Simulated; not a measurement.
# Timings for AlSnH3OBr: HF and r²SCAN

AlSnH3OBr (SMILES [Br][AlH][O][SnH2]) has 7 atoms, and is taken here as neutral and with spin multiplicity 2. A run at the r²SCAN-D4/def2-SVP level (105 basis functions) finished in 3.9 s, on 2 threads of an Arm Neoverse V2.

Neighbour distances include: Sn–O 2.08 Å, Al–Br 2.24 Å, Al–O 1.65 Å, Sn–H 2.09 Å. Single points, run with an electronic-structure code. Settings: unrestricted. Each run used 2 threads of an Arm Neoverse V2.
- r²SCAN-D4 (def2-SVP, 105 functions; no search from other starts; core potential): 3.9 s; energy −3107.49506 hartree
- HF (STO-3G, 62 functions): 5.7 s; energy −8822.50100 hartree

No ratio is drawn from the two times, since the runs differ in settings. ⟨S²⟩ of the unrestricted determinant reaches 1.08, against 0.75 for a pure spin state.

The r²SCAN-D4/def2-SVP run was launched with `dft run input.yaml --threads 2 --pin off --max-ram 4350MiB --events-out events.jsonl --progress --plain --runs-dir runs`.

Each time is the wall time of a single run on a shared host, where other jobs can slow it. The times of the program are those of a development build of December 2026. Unless noted, its times include a search for a lower state from other starts. Results belong to these settings; their convergence is not shown here.
